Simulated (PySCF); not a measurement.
# C6H11F3 at 2 levels of theory: results, times and hardware

C6H11F3 (SMILES CC(C)(CF)C(F)CF) has 20 atoms, and is taken here as neutral and with spin multiplicity 1. An NMR calculation at the PBE0/pcSseg-1 level (208 basis functions) took 68 s in PySCF, on 1 thread of an Arm Neoverse N1. Every run below took under five minutes.

Neighbour distances: C–F 1.37 to 1.39 Å, C–C 1.52 to 1.53 Å, C–H 1.10 Å. NMR calculations, run with PySCF 2.14.0 (with in-house routines). Settings: pcSseg-1 (208 functions); density fitting. Each run used 1 thread of an Arm Neoverse N1.
- PBE0 (continuum solvent, tetrahydrofuran): 68 s; mean C shielding 128.9 ppm, mean H shielding 28.67 ppm, HOMO–LUMO gap 10.35 eV
- ωB97X-D: 89 s; mean C shielding 128.7 ppm, mean H shielding 28.87 ppm, HOMO–LUMO gap 13.92 eV

No cost ratio is given, since the runs differ in settings.

Times are wall-clock times, each measured once on a shared host, where other jobs can slow it. The results hold for the settings shown, and need not be converged.
